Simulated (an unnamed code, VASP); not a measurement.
# What r²SCAN cost for Ba2GeS4

The system is a crystal of composition Ba2GeS4. A relaxation of cell and atoms at the r²SCAN+rVV10 level (7 atoms, 4×4×4 k mesh) needed 2.9 min in the unnamed code, on 4 threads of an Arm Neoverse V1.

Starting cell: 7 atoms, space group P-42m, edges of 7.372, 7.372 and 5.995 Å, angles of 90°, 46.55 Å³ per atom. Relaxation of cell and atoms, computed with the unnamed code. Further output: fields on a grid. Settings: plane waves to 500 eV with PAW; a 4×4×4 k mesh; no spin polarisation. r²SCAN+rVV10 took 2.9 min on 4 threads of an Arm Neoverse V1. Result: relaxed volume 40.57 Å³/atom, gap 1.90 eV.

The cell is the same as at the start above. Single point with forces and stress, computed with VASP 6.6.1. Settings: plane waves to 500 eV with PAW (Ba_sv, Ge_d, S); a 4×4×4 k mesh; no spin polarisation; PBEsol with 1 MPI rank on an AMD EPYC (Zen 5). Result: gap 2.11 eV, pressure 0.3 GPa, largest force 0.085 eV/Å.

The r²SCAN+rVV10 run was launched with `dft run input.yaml --threads 4 --pin off --max-ram 4608MiB --backend cpu --events-out ev --progress --plain --runs-dir out`.

Each time is the wall time of a single run on a host shared with other jobs, which makes it rough. The times of the unnamed code are those of a development build of December 2026. Gaps are read on the k mesh, which can miss the band edges. The results hold for the settings shown, and need not be converged.
